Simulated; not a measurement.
The cost of calculations on TaN3H6S

TaN3H6S has 11 atoms, and is taken here as neutral and with spin multiplicity 1. A run at the CCSD(T)/def2-SVP level (122 basis functions) took 12 s, on 2 threads of an AMD EPYC 9R45 (Zen 5). Every run below took under a minute.

Neighbour distances: Ta–S 2.70 Å, Ta–N 1.70 to 2.01 Å, S–H 1.35 Å, N–H 1.02 Å. Single points, computed with an electronic-structure code. Settings: core potential. Each one ran with 2 threads of an AMD EPYC 9R45 (Zen 5).

Method   Basis                       Energy (hartree)  Correlation energy (hartree)  Wall time  Notes
MP2      def2-TZVPP (275 functions)  −622.16752        −1.28528                      5.4 s      8 frozen orbitals
CCSD(T)  def2-SVP (122 functions)    −621.55722        −1.03731                      12 s       8 frozen orbitals

No cost ratio is given, since the runs differ in settings.

The CCSD(T)/def2-SVP run was launched with:
    dft run input.yaml --threads 2 --pin off --max-ram 5220MiB --events-out events.jsonl --progress --plain --runs-dir runs

Each time is the wall time of a single run on a shared host, where other jobs can slow it. The program was a development build of December 2026, and later builds may differ in speed. Unless noted, its times include a search for a lower state from other starts. Results belong to these settings; their convergence is not shown here.
